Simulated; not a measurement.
# How long does r²SCAN take for In3GaP12?

The system is a crystal of composition In3GaP12. A relaxation of cell and atoms at the r²SCAN level (16 atoms, 6×6×6 k mesh) finished in 21 min, on 2 threads of an AMD EPYC (Zen 3).

Starting cell: 16 atoms, space group R3m, edges of 7.396, 7.396 and 7.924 Å, angles of 62.2°, 62.2° and 60°, 19.76 Å³ per atom. Relaxation of cell and atoms, computed with an electronic-structure code. Settings: plane waves to 500 eV with PAW; a 6×6×6 k mesh; no spin polarisation. r²SCAN took 21 min on 2 threads of an AMD EPYC (Zen 3). Result: relaxed volume 19.79 Å³/atom, no gap.

Starting cell: 16 atoms, space group R3m, edges of 7.342, 7.342 and 7.747 Å, angles of 61.7°, 61.7° and 60°, 18.92 Å³ per atom. Relaxation of cell and atoms, run with an electronic-structure code. Settings: plane waves to 420 eV with PAW; a 6×6×6 k mesh; no spin polarisation. PBEsol took 5.3 min on 2 threads of an Arm Neoverse V1. Result: relaxed volume 18.91 Å³/atom, no gap.

The r²SCAN run was launched with `dft run input.yaml --threads 2 --pin off --max-ram 5120MiB --backend cpu --events-out ev --progress --plain --runs-dir out`.

Times are wall-clock times, each measured once on a shared host, where other jobs can slow it. The program was a development build of December 2026, and later builds may differ in speed. Results belong to these settings; their convergence is not shown here.
